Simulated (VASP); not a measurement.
# How long does r²SCAN take for SnBi4Te?

The system is a crystal of composition SnBi4Te. A run at the r²SCAN level (6 atoms, 8×8×4 k mesh) finished in 15 min in VASP, with 1 MPI rank on an Intel Xeon.

Cell: 6 atoms, space group P4/mmm, edges of 4.610, 4.610 and 9.678 Å, angles of 90°, 34.28 Å³ per atom. Single points with forces and stress, run with VASP 6.6.1. Settings: an 8×8×4 k mesh; no spin polarisation. Each one ran with 1 MPI rank on an Intel Xeon.
- PBE (plane waves to 500 eV with PAW (Bi_d, Sn_d, Te); also fields on a grid): 5.1 min; no gap, pressure 0.0 GPa, largest force 0.002 eV/Å
- r²SCAN (plane waves to 550 eV with PAW (Bi_d, Sn_d, Te)): 15 min; no gap, pressure −1.0 GPa, largest force 0.071 eV/Å

No ratio is drawn from the two times, since the runs differ in settings. The time of r²SCAN includes a first step with PBE, which took 4.5 min.

Each step of the r²SCAN run was launched with `mpirun -np 1 vasp_std > vasp.out`.

Times are wall-clock times, each measured once on a host shared with other jobs, which makes it rough. Results belong to these settings; their convergence is not shown here.
